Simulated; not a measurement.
CF2OZn: results and run times by method

CF2OZn has 5 atoms, and is taken here with a charge of +1 and with spin multiplicity 2. A run at the r²SCAN-D4/def2-SVP level (87 basis functions) needed 5.1 s, on 1 thread of an Arm Neoverse V1. Every run below took under a minute.

Neighbour distances: Zn–F 1.86 Å, C–F 1.21 Å, C–O 1.11 Å. No bond of normal length joins CFO and ZnF, which come within 2.23 Å. Single points, computed with an electronic-structure code. Settings: unrestricted. Each one ran with 1 thread of an Arm Neoverse V1.

Method     Basis                    Energy (hartree)  Wall time  Notes
r²SCAN-D4  def2-SVP (87 functions)  −2091.35222       5.1 s      no search from other starts
HF         STO-3G (38 functions)    −2064.42433       13 s

No ratio is drawn from the two times, since the runs differ in settings. ⟨S²⟩ of the unrestricted determinant reaches 1.75, against 0.75 for a pure spin state.

The r²SCAN-D4/def2-SVP run was launched with:
    dft run input.yaml --threads 1 --pin off --max-ram 2610MiB --events-out events.jsonl --progress --plain --runs-dir runs

Times are wall-clock times, each measured once on a host shared with other jobs, which makes it rough. The times of the program are those of a development build of December 2026. Unless noted, its times include a search for a lower state from other starts. Results belong to these settings; their convergence is not shown here.
